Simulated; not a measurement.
Timings for NaTi2N3: PBEsol and r²SCAN

The system is a crystal of composition NaTi2N3. A relaxation of cell and atoms at the r²SCAN+rVV10 level (6 atoms, 12×12×4 k mesh) needed 1.7 min, on 2 threads of an Arm Neoverse V1. Every run below took under five minutes.

Starting cell: 6 atoms, space group P3m1, edges of 3.331, 3.331 and 8.508 Å, angles of 90°, 90° and 120°, 13.63 Å³ per atom. Relaxation of cell and atoms, run with an electronic-structure code. Settings: plane waves to 500 eV with PAW; a 12×12×4 k mesh; no spin polarisation. r²SCAN+rVV10 took 1.7 min on 2 threads of an Arm Neoverse V1. Result: relaxed volume 13.66 Å³/atom, gap 0.19 eV.

Starting cell: 6 atoms, space group P1, edges of 3.366, 3.312 and 8.427 Å, angles of 89°, 89.6° and 120.2°, 13.53 Å³ per atom. Relaxation of cell and atoms, computed with an electronic-structure code. Settings: plane waves to 420 eV with PAW; a 6×6×2 k mesh; no spin polarisation. PBEsol took 51 s on 2 threads of an Arm Neoverse V1. Result: relaxed volume 13.62 Å³/atom, gap 0.08 eV.

The r²SCAN+rVV10 run was launched with:
    dft run input.yaml --threads 2 --pin off --max-ram 2211MiB --backend cpu --events-out ev --progress --plain --runs-dir out

Times are wall-clock times, each measured once on a host shared with other jobs, which makes it rough. The times of the program are those of a development build of December 2026. Gaps are read on the k mesh, which can miss the band edges. The results hold for the settings shown, and need not be converged.
